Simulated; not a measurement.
# How long does PBE0 take for SnPH7O?

SnPH7O has 10 atoms, and is taken here as neutral and with spin multiplicity 1. A geometry optimisation at the PBE0-D4/def2-SVP level (93 basis functions) needed 18 s, on 2 threads of an Arm Neoverse V1. Every run below took under a minute.

Neighbour distances at the start include: Sn–P 2.47 Å, Sn–O 2.00 Å, Sn–H 1.72 Å, P–H 1.43 Å. No bond of normal length joins SnPH5O and H2, which come within 2.39 Å. Geometry optimisation, run with an electronic-structure code. Settings: def2-SVP (93 functions); core potential. PBE0-D4 took 18 s on 2 threads of an Arm Neoverse V1. Result: energy −634.66586 hartree, dipole 1.35 D.

Neighbour distances at the start include: Sn–P 2.48 Å, Sn–O 2.03 Å, Sn–H 1.74 Å, P–H 1.44 Å. No bond of normal length joins SnPH5O and H2, which come within 2.34 Å. Geometry optimisation, run with an electronic-structure code. Settings: def2-SVP (93 functions); core potential. PBE took 12 s on 2 threads of an Arm Neoverse V1. Result: energy −634.61335 hartree, dipole 1.20 D.

The PBE0-D4 run was launched with `dft run input.yaml --threads 2 --pin off --max-ram 3072MiB --backend cpu --events-out ev --progress --plain --runs-dir out`.

Each time is the wall time of a single run on a host shared with other jobs, which makes it rough. The times of the program are those of a development build of December 2026. Unless noted, its times include a search for a lower state from other starts. The results hold for the settings shown, and need not be converged.
